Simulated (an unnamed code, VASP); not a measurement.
# The cost of calculations on NaLaF4

The system is a crystal of composition NaLaF4. A relaxation of cell and atoms at the r²SCAN+rVV10 level (6 atoms, 6×6×4 k mesh) finished in 62 min in VASP, with 1 MPI rank on an Intel Xeon.

Starting cell: 6 atoms, space group P4/mmm, edges of 3.995, 3.995 and 5.593 Å, angles of 90°, 14.88 Å³ per atom. Relaxation of cell and atoms, run with VASP 6.6.1. Settings: plane waves to 660 eV with PAW (F, La, Na_pv); a 6×6×4 k mesh; no spin polarisation. r²SCAN+rVV10 took 62 min with 1 MPI rank on an Intel Xeon. Result: relaxed volume 14.59 Å³/atom, gap 7.46 eV.

The time of r²SCAN+rVV10 includes a first relaxation with PBE, which took 9.2 min.

Starting cell: 6 atoms, space group P1, edges of 3.921, 3.940 and 5.576 Å, angles of 89.4°, 89.5° and 90.5°, 14.36 Å³ per atom. Relaxation of cell and atoms, run with the unnamed code. Settings: plane waves to 420 eV with PAW; a 4×4×4 k mesh; no spin polarisation; PBEsol. Result: relaxed volume 14.88 Å³/atom, gap 6.60 eV.

Each step of the r²SCAN+rVV10 run was launched with `mpirun -np 1 vasp_std > vasp.out`.

Times are wall-clock times, each measured once on a host shared with other jobs, which makes it rough. The unnamed code was a development build of December 2026. Gaps are read on the k mesh, which can miss the band edges. Results belong to these settings; their convergence is not shown here.
